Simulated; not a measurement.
What r²SCAN and CCSD(T) cost for C2H7BrSi3

C2H7BrSi3 (SMILES C#C[SiH]([SiH3])[SiH2]Br) has 13 atoms, and is taken here as neutral and with spin multiplicity 1. A run at the CCSD(T)/def2-SVP level (149 basis functions) needed 76 s, on 2 threads of an Intel Xeon at 2.5 GHz (Skylake/Cascade Lake). Every run below took under five minutes.

Neighbour distances include: Si–Br 2.26 Å, Si–Si 2.35 to 2.36 Å, Si–C 1.84 Å, C–C 1.23 Å. Single points, run with an electronic-structure code. Each run used 2 threads of an Intel Xeon at 2.5 GHz (Skylake/Cascade Lake).

Method   Basis                       Energy (hartree)  Correlation energy (hartree)  Wall time  Notes
MP2      def2-TZVPP (334 functions)  −3520.02112       −0.94381                      48 s       26 frozen orbitals
CCSD(T)  def2-SVP (149 functions)    −3519.23449       −0.86912                      76 s       26 frozen orbitals

No ratio is drawn from the two times, since the runs differ in settings.

Another geometry was used too. Neighbour distances include: Si–Br 2.25 Å, Si–Si 2.33 Å, Si–C 1.85 Å, C–C 1.20 Å. Single point, run with an electronic-structure code. Settings: def2-SVP (149 functions); no search from other starts. r²SCAN-D4 took 6.0 s on 2 threads of an Intel Xeon at 2.5 GHz (Skylake/Cascade Lake). Result: energy −3522.24957 hartree, HOMO–LUMO gap 5.26 eV.

The CCSD(T)/def2-SVP run was launched with:
    dft run input.yaml --threads 2 --pin off --max-ram 5220MiB --events-out events.jsonl --progress --plain --runs-dir runs

Times are wall-clock times, each measured once on a shared host, where other jobs can slow it. The program was a development build of December 2026, and later builds may differ in speed. Unless noted, its times include a search for a lower state from other starts. The results hold for the settings shown, and need not be converged.
